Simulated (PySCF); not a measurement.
# The cost of calculations on C6H13PSe

C6H13PSe (SMILES CC(C)C1C[PH](=[Se])C1) has 21 atoms, and is taken here as neutral and with spin multiplicity 1. An NMR calculation at the PBE0/pcSseg-1 level (232 basis functions) took 56 s in PySCF, on 1 thread of an Arm Neoverse V1. Every run below took under a minute.

Neighbour distances include: P–Se 2.08 Å, C–P 1.85 Å, C–C 1.52 to 1.55 Å, P–H 1.43 Å. NMR calculations, computed with PySCF 2.14.0 (with in-house routines). Settings: pcSseg-1 (232 functions); density fitting. Each run used 1 thread of an Arm Neoverse V1.
- PBE0 (continuum solvent, tetrahydrofuran): 56 s; mean C shielding 150.5 ppm, mean H shielding 29.25 ppm, HOMO–LUMO gap 6.81 eV
- WP04: 59 s; mean C shielding 136.3 ppm, mean H shielding 29.69 ppm, HOMO–LUMO gap 5.47 eV

No ratio is drawn from the two times, since the runs differ in settings.

Each time is the wall time of a single run on a shared host, where other jobs can slow it. The results hold for the settings shown, and need not be converged.
